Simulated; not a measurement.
# Timings for Rb3B12H12Br: PBE and r²SCAN

The system is a periodic cell of composition Rb3B12H12Br. A run at the r²SCAN level (28 atoms, 5×5×5 k mesh) needed 1.8 min, on 1 thread of an Arm Neoverse V1.

Cell: 28 atoms, space group R-3m, edges of 7.133 Å, angles of 93.1°, 12.90 Å³ per atom. Single points with forces, stress, populations and field gradients, computed with an electronic-structure code. Settings: a 5×5×5 k mesh; no spin polarisation. Each one ran with 1 thread of an Arm Neoverse V1.
- PBE (plane waves to 420 eV with PAW): 49 s; gap 4.75 eV, pressure 0.0 GPa, largest force 0.018 eV/Å
- r²SCAN (plane waves to 500 eV with PAW): 1.8 min; gap 5.29 eV, pressure −1.2 GPa, largest force 0.115 eV/Å

No cost ratio is given, since the runs differ in settings.

The r²SCAN run was launched with `dft run input.yaml --threads 1 --pin off --max-ram 2560MiB --backend cpu --events-out ev --progress --plain --runs-dir out`.

Times are wall-clock times, each measured once on a shared host, where other jobs can slow it. The program was a development build of December 2026, and later builds may differ in speed. Gaps are read on the k mesh, which can miss the band edges. The results hold for the settings shown, and need not be converged.
